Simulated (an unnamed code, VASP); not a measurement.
# How long does r²SCAN take for CaH8O4Cl2?

The system is a periodic cell of composition CaH8O4Cl2. A run at the r²SCAN level (30 atoms, 4×4×3 k mesh) took 73 s in the unnamed code, on 1 thread of an Intel Xeon Platinum 8559C (Emerald Rapids).

Cell: 30 atoms, space group P-1, edges of 6.427, 6.516 and 8.592 Å, angles of 92.4°, 97.9° and 110.4°, 11.08 Å³ per atom. Single points with forces, stress, populations and field gradients, run with the unnamed code. Settings: a 4×4×3 k mesh; no spin polarisation. Each one ran with 1 thread of an Intel Xeon Platinum 8559C (Emerald Rapids).
- PBE (plane waves to 420 eV with PAW; also fields on a grid): 38 s; gap 5.14 eV, pressure 0.1 GPa, largest force 0.404 eV/Å
- r²SCAN (plane waves to 500 eV with PAW): 73 s; gap 5.74 eV, pressure −2.3 GPa, largest force 0.724 eV/Å

No ratio is drawn from the two times, since the runs differ in settings.

The cell is the same as above. Single point with forces, stress and field gradients, computed with VASP 6.6.1. Settings: plane waves to 520 eV with PAW (Ca_sv, Cl, H, O); a 4×4×3 k mesh; no spin polarisation; r²SCAN on one NVIDIA H100 GPU and 1 MPI rank on an AMD EPYC 7R13 (Zen 3). Result: gap 5.73 eV, pressure −2.2 GPa, largest force 0.595 eV/Å.

The forces show that the atoms are well away from equilibrium.

The r²SCAN (unnamed code) run was launched with `dft run input.yaml --threads 1 --pin off --max-ram 2560MiB --backend cpu --events-out ev --progress --plain --runs-dir out`.

Each time is the wall time of a single run on a shared host, where other jobs can slow it. The times of the unnamed code are those of a development build of December 2026. Gaps are read on the k mesh, which can miss the band edges. Results belong to these settings; their convergence is not shown here.
